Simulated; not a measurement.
# What r²SCAN and CCSD(T) cost for CH5Al2Cl

CH5Al2Cl (SMILES [CH3][Al]([AlH2])[Cl]) has 9 atoms, and is taken here as neutral and with spin multiplicity 1. A run at the CCSD(T)/def2-SVP level (93 basis functions) finished in 3.3 s, on 1 thread of an Intel Xeon 6975P-C (Granite Rapids).

Neighbour distances include: Al–Cl 2.13 Å, Al–Al 2.58 Å, Al–C 1.95 Å, Al–H 1.60 Å. Single points, computed with an electronic-structure code. Hardware for each run: 1 thread of an Intel Xeon 6975P-C (Granite Rapids).

| Method | Basis | Energy (hartree) | Correlation energy (hartree) | HOMO–LUMO gap (eV) | Dipole (D) | Wall time | Notes |
| --- | --- | --- | --- | --- | --- | --- | --- |
| PBE0 | def2-TZVPD (214 functions) | −985.83878 | – | 4.77 | 1.99 | 7.2 s | also forces |
| MP2 | def2-TZVPP (227 functions) | −984.73975 | −0.51804 | – | – | 4.8 s | 16 frozen orbitals |
| CCSD(T) | def2-SVP (93 functions) | −984.31301 | −0.46307 | – | – | 3.3 s | 16 frozen orbitals |

No ratio to PBE0/def2-TZVPD is drawn for MP2/def2-TZVPP or CCSD(T)/def2-SVP, since the runs differ in settings.

Another geometry was used too. Neighbour distances include: Al–Cl 2.05 Å, Al–Al 2.54 Å, Al–C 2.00 Å, Al–H 1.58 Å. Single point, computed with an electronic-structure code. Settings: def2-SVP (93 functions); no search from other starts. r²SCAN-D4 took 1.5 s on 1 thread of an Intel Xeon 6975P-C (Granite Rapids). Result: energy −985.77881 hartree, HOMO–LUMO gap 2.87 eV.

The CCSD(T)/def2-SVP run was launched with `dft run input.yaml --threads 1 --pin off --max-ram 2610MiB --events-out events.jsonl --progress --plain --runs-dir runs`.

Each time is the wall time of a single run on a shared host, where other jobs can slow it. The program was a development build of December 2026, and later builds may differ in speed. Unless noted, its times include a search for a lower state from other starts. Results belong to these settings; their convergence is not shown here.
